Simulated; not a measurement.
# What PBE and HSE06 cost for Ca31NbO32

The system is a supercell of composition Ca31NbO32 with a charge of +2 per cell. A run at the HSE06 level (64 atoms, 1×1×1 shifted k mesh) finished in 24 s, on one NVIDIA GB200 GPU and 8 threads of an Arm Neoverse V2.

Cell: 64 atoms, edges of 9.535 Å, angles of 90°, 13.55 Å³ per atom. Single points with forces, populations and analysis of states, computed with an electronic-structure code. Settings: a 1×1×1 shifted k mesh; spin-polarised; symmetry off.
- PBE (plane waves to 420 eV with PAW): 7.7 s on one NVIDIA H100 GPU and 2 threads of an AMD EPYC 7R13 (Zen 3); gap 0.45 eV, largest force 0.205 eV/Å, net moment 1.00 μB
- r²SCAN (plane waves to 500 eV with PAW): 17 s on one NVIDIA H100 GPU and 2 threads of an AMD EPYC 7R13 (Zen 3); gap 0.87 eV, largest force 0.168 eV/Å, net moment 1.00 μB
- HSE06 (plane waves to 420 eV with PAW): 24 s on one NVIDIA GB200 GPU and 8 threads of an Arm Neoverse V2; gap 2.10 eV, largest force 0.068 eV/Å, net moment 1.00 μB

No ratio to PBE is drawn for r²SCAN or HSE06, since the runs differ in hardware or settings. From PBE to HSE06 the gap goes from 0.45 to 2.10 eV.

The HSE06 run was launched with `dft run in.yaml --threads 8 --pin off --max-ram 118750MiB --runs-dir r --events-out ev --progress --plain --backend cuda --devices 0, --max-vram 170GiB`.

Times are wall-clock times, each measured once on a shared host, where other jobs can slow it. Other jobs may have used the GPU too. The program was a development build of December 2026, and later builds may differ in speed. With spin, its times can include a search for a lower state. Gaps lie between the cell's highest filled and lowest empty level on the k mesh. Results belong to these settings; their convergence is not shown here.
